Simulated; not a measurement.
# The cost of calculations on AlSi2ClF

AlSi2ClF has 5 atoms, and is taken here with a charge of +1 and with spin multiplicity 1. A run at the r²SCAN-D4/def2-SVP level (86 basis functions) needed 3.6 s, on 1 thread of an AMD EPYC 7R43 (Zen 3).

Neighbour distances: Si–Cl 2.59 Å, Al–Cl 2.15 Å, Al–Si 2.46 to 2.52 Å, Al–F 1.69 Å. Single points, run with an electronic-structure code. Each one ran with 1 thread of an AMD EPYC 7R43 (Zen 3).
- r²SCAN-D4 (def2-SVP, 86 functions; no search from other starts): 3.6 s; energy −1380.51475 hartree, HOMO–LUMO gap 0.69 eV
- HF (STO-3G, 41 functions): 0.93 s; energy −1362.63308 hartree

No ratio is drawn from the two times, since the runs differ in settings.

The r²SCAN-D4/def2-SVP run was launched with `dft run input.yaml --threads 1 --pin off --max-ram 2610MiB --events-out events.jsonl --progress --plain --runs-dir runs`.

Each time is the wall time of a single run on a shared host, where other jobs can slow it. The times of the program are those of a development build of December 2026. Unless noted, its times include a search for a lower state from other starts. The results hold for the settings shown, and need not be converged.
